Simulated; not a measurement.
# The cost of calculations on C2H7AlSi

C2H7AlSi has 11 atoms, and is taken here with a charge of +1 and with spin multiplicity 2. A run at the ωB97M-V/cc-pVDZ level (99 basis functions) needed 16 s, on 2 threads of an AMD EPYC 9R14 (Zen 4). Every run below took under a minute.

Neighbour distances include: Al–Si 2.42 Å, Si–C 1.92 Å, Al–C 1.98 Å, C–C 1.55 Å. Single point, run with an electronic-structure code. Settings: cc-pVDZ (99 functions); unrestricted. ωB97M-V took 16 s on 2 threads of an AMD EPYC 9R14 (Zen 4). Result: energy −611.88512 hartree.

Another geometry was used too. Neighbour distances include: Al–Si 2.43 Å, Si–C 1.96 Å, Al–C 2.02 Å, C–C 1.54 Å. The geometry need not be a minimum. Single point with forces, computed with an electronic-structure code. Settings: x2c-TZVPPall (244 functions); unrestricted. LDA took 9.0 s on 2 threads of an AMD EPYC 9R14 (Zen 4). Result: energy −610.10185 hartree.

The ωB97M-V/cc-pVDZ run was launched with `dft run in.yaml --threads 2 --pin off --events-out ev --progress --plain --max-ram 4352MiB`.

Times are wall-clock times, each measured once on a host shared with other jobs, which makes it rough. The times of the program are those of a development build of December 2026. Unless noted, its times include a search for a lower state from other starts. The results hold for the settings shown, and need not be converged.
